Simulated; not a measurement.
Timings for CH3GeI3: PBE, PBE0 and more

CH3GeI3 has 8 atoms, and is taken here as neutral and with spin multiplicity 3, which need not be its ground state. A run at the PBE0-D4/def2-TZVP level (247 basis functions) took 4.5 min, on 4 threads of an AMD EPYC. Every run below took under five minutes.

Neighbour distances: Ge–I 2.54 Å, Ge–C 1.96 Å, C–H 1.11 Å. Single points, computed with an electronic-structure code. Settings: def2-TZVP (247 functions); unrestricted; no search from other starts; core potential. Each one ran with 4 threads of an AMD EPYC.

Method     Energy (hartree)  Wall time  Notes
PBE-D4     −3009.69251       21 s       started from an earlier run
r²SCAN-D4  −3010.39973       46 s       started from an earlier run
PBE0-D4    −3009.81308       4.5 min

No ratio to PBE-D4 is drawn for r²SCAN-D4 or PBE0-D4, because of different settings or a start from an earlier run.

The PBE0-D4 run was launched with:
    dft run in.yaml --threads 4 --pin off --events-out ev --progress --plain --max-ram 4787MiB

Times are wall-clock times, each measured once on a shared host, where other jobs can slow it. The program was a development build of December 2026, and later builds may differ in speed. The results hold for the settings shown, and need not be converged.
